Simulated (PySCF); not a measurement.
# The cost of calculations on C5H6F2O

C5H6F2O (SMILES C=COC(=C)C(F)F) has 14 atoms, and is taken here as neutral and with spin multiplicity 1. A TDDFT calculation at the PBE0/def2-SVPD level (217 basis functions) took 70 s in PySCF, on 1 thread of an Intel Xeon Platinum 8259CL (Cascade Lake).

Neighbour distances: C–F 1.36 Å, C–O 1.37 Å, C–C 1.32 to 1.52 Å, C–H 1.07 to 1.10 Å. TDDFT calculations with polarisability, computed with PySCF 2.14.0 (with in-house routines). Settings: density fitting. Each run used 1 thread of an Intel Xeon Platinum 8259CL (Cascade Lake).
- KT3 (6-31G, 84 functions; 3 singlets and 2 triplets; Tamm–Dancoff): 25 s; lowest singlet excitation 4.97 eV, HOMO–LUMO gap 4.52 eV
- PBE0 (def2-SVPD, 217 functions; 6 singlets and 2 triplets): 70 s; lowest singlet excitation 5.55 eV, HOMO–LUMO gap 6.55 eV
- ωB97X (def2-SVPD, 217 functions; 1 singlet and 5 triplets; Tamm–Dancoff; also fields on a grid): 82 s; lowest singlet excitation 6.37 eV, HOMO–LUMO gap 11.10 eV

No ratio to KT3/6-31G is drawn for PBE0/def2-SVPD or ωB97X/def2-SVPD, since the runs differ in settings.

Times are wall-clock times, each measured once on a host shared with other jobs, which makes it rough. The results hold for the settings shown, and need not be converged.
